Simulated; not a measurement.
# What PBE and CCSD(T) cost for CH4AlN

CH4AlN has 7 atoms, and is taken here as neutral and with spin multiplicity 1. A run at the CCSD(T)/def2-TZVPP level (160 basis functions) needed 7.0 s, on 4 threads of an Arm Neoverse V1. Every run below took under ten seconds.

Neighbour distances: Al–N 1.61 Å, C–N 1.41 Å, Al–H 1.56 Å, C–H 1.10 Å. The geometry need not be a minimum. Single points, run with an electronic-structure code. Each run used 4 threads of an Arm Neoverse V1.

| Method | Basis | Energy (hartree) | Correlation energy (hartree) | HOMO–LUMO gap (eV) | Wall time | Notes |
| --- | --- | --- | --- | --- | --- | --- |
| LDA | def2-TZVPP (160 functions) | −335.79536 | – | – | 0.50 s |  |
| PBE-D4 | def2-TZVPP (160 functions) | −337.42362 | – | – | 0.70 s |  |
| B97M-V | def2-TZVPP (160 functions) | −337.61001 | – | – | 3.1 s |  |
| r²SCAN-D4 | def2-TZVPP (160 functions) | −337.59300 | – | – | 1.4 s |  |
| B3LYP-D4 | def2-TZVPP (160 functions) | −337.71279 | – | – | 0.90 s |  |
| PBE0-D4 | def2-TZVPP (160 functions) | −337.44762 | – | 4.89 | 0.90 s |  |
| ωB97M-V | def2-TZVPP (160 functions) | −337.61323 | – | – | 2.9 s |  |
| B2PLYP | def2-TZVPP (160 functions) | −337.48305 | – | – | 1.6 s | 7 frozen orbitals |
| MP2 | def2-QZVPP (304 functions) | −337.04628 | −0.49893 | – | 4.4 s | 7 frozen orbitals |
| RPA@PBE | def2-TZVPP (160 functions) | −337.27675 | −0.77841 | – | 1.6 s | 7 frozen orbitals |
| CCSD(T) | def2-TZVPP (160 functions) | −337.04481 | −0.50913 | – | 7.0 s | 7 frozen orbitals |

On like hardware and at like settings, B2PLYP/def2-TZVPP took about 0.51 times as long as B97M-V/def2-TZVPP, RPA@PBE/def2-TZVPP about 0.51 times and CCSD(T)/def2-TZVPP about 2.3 times. A ratio under one can come from fewer iterations or a quieter host. No ratio to B97M-V/def2-TZVPP is drawn for B3LYP-D4/def2-TZVPP, PBE0-D4/def2-TZVPP or MP2/def2-QZVPP, because of different settings or a very short run.

The CCSD(T)/def2-TZVPP run was launched with `dft run in.yaml --threads 4 --pin off --events-out ev --progress --plain --max-ram 9574MiB`.

Times are wall-clock times, each measured once on a host shared with other jobs, which makes it rough. The program was a development build of December 2026, and later builds may differ in speed. Unless noted, its times include a search for a lower state from other starts. The results hold for the settings shown, and need not be converged.
